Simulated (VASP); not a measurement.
# UP at 3 levels of theory: results, times and hardware

The system is a crystal of composition UP. A run at the HSE06 level (2 atoms, 6×6×6 k mesh) finished in 49 min in VASP, with 4 MPI ranks on an AMD EPYC 7R13 (Zen 3).

Cell: 2 atoms, space group Fm-3m, edges of 4.142 Å, angles of 60°, 25.12 Å³ per atom. Single points with populations, computed with VASP 6.6.1. Settings: a 6×6×6 k mesh; spin-polarised.

| Method | Basis | Gap (eV) | Pressure (GPa) | Net moment (μB) | Wall time | Hardware | Notes |
| --- | --- | --- | --- | --- | --- | --- | --- |
| PBE+U | PAW (P, U), 500 eV | none | 1.4 | 2.92 | 13 min | 1 MPI rank, AMD EPYC 7R13 (Zen 3) | U = 4 eV on U; symmetry off |
| HSE06 | PAW (P, U), 400 eV | none | −2.8 | 2.90 | 49 min | 4 MPI ranks, AMD EPYC 7R13 (Zen 3) | also fields on a grid |

No cost ratio is given, since the runs differ in hardware and settings. The time of HSE06 includes a first step with PBE, which took 13 s. A busy host probably lengthened the run of HSE06.

Another cell: 4 atoms, space group Fm-3m, edges of 7.281 Å, angles of 33.6°, 26.26 Å³ per atom. Single point with populations, run with VASP 6.6.1. Settings: plane waves to 800 eV with PAW (P, U); a 6×6×6 k mesh; spin-polarised; symmetry off. r²SCAN took 37 min on one NVIDIA H100 GPU and 1 MPI rank on an AMD EPYC 7R13 (Zen 3). Result: no gap, pressure −7.3 GPa, net moment 5.50 μB.

The time of r²SCAN includes a first step with PBE, which took 15 min. A busy host probably lengthened the run of r²SCAN.

Each step of the HSE06 run was launched with `mpirun -np 4 vasp_std > vasp.out`.

Each time is the wall time of a single run on a shared host, where other jobs can slow it. Other jobs may have used the GPU too. Some runs may not have reached the lowest state. Results belong to these settings; their convergence is not shown here.
